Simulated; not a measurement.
# How long does CCSD(T) take for C6H8N2?

C6H8N2 (SMILES Nc1ccccc1N) has 16 atoms, and is taken here as neutral and with spin multiplicity 1. A run at the CCSD(T)/def2-SVP level (152 basis functions) took 75 s, on 2 threads of an Arm Neoverse V2. Every run below took under five minutes.

Neighbour distances: C–N 1.40 Å, C–C 1.40 to 1.42 Å, N–H 1.02 Å, C–H 1.09 to 1.10 Å. Single points, run with an electronic-structure code. Each run used 2 threads of an Arm Neoverse V2.
- PBE0 (def2-SVPD, 224 functions; also forces): 11 s; energy −342.34236 hartree, HOMO–LUMO gap 5.71 eV, dipole 1.42 D
- MP2 (def2-TZVPP, 360 functions; 8 frozen orbitals): 20 s; energy −342.26896 hartree, correlation energy −1.37608 hartree
- CCSD(T) (def2-SVP, 152 functions; 8 frozen orbitals): 75 s; energy −341.73472 hartree, correlation energy −1.22022 hartree

No ratio to PBE0/def2-SVPD is drawn for MP2/def2-TZVPP or CCSD(T)/def2-SVP, since the runs differ in settings.

Another geometry was used too. Neighbour distances: C–N 1.40 Å, C–C 1.38 to 1.41 Å, N–H 1.01 Å, C–H 1.08 Å. Single point, computed with an electronic-structure code. Settings: def2-SVP (152 functions); no search from other starts. r²SCAN-D4 took 2.9 s on 2 threads of an Arm Neoverse V2. Result: energy −342.51987 hartree, HOMO–LUMO gap 4.27 eV.

The CCSD(T)/def2-SVP run was launched with `dft run input.yaml --threads 2 --pin off --max-ram 5220MiB --events-out events.jsonl --progress --plain --runs-dir runs`.

Each time is the wall time of a single run on a host shared with other jobs, which makes it rough. The times of the program are those of a development build of December 2026. Unless noted, its times include a search for a lower state from other starts. The results hold for the settings shown, and need not be converged.
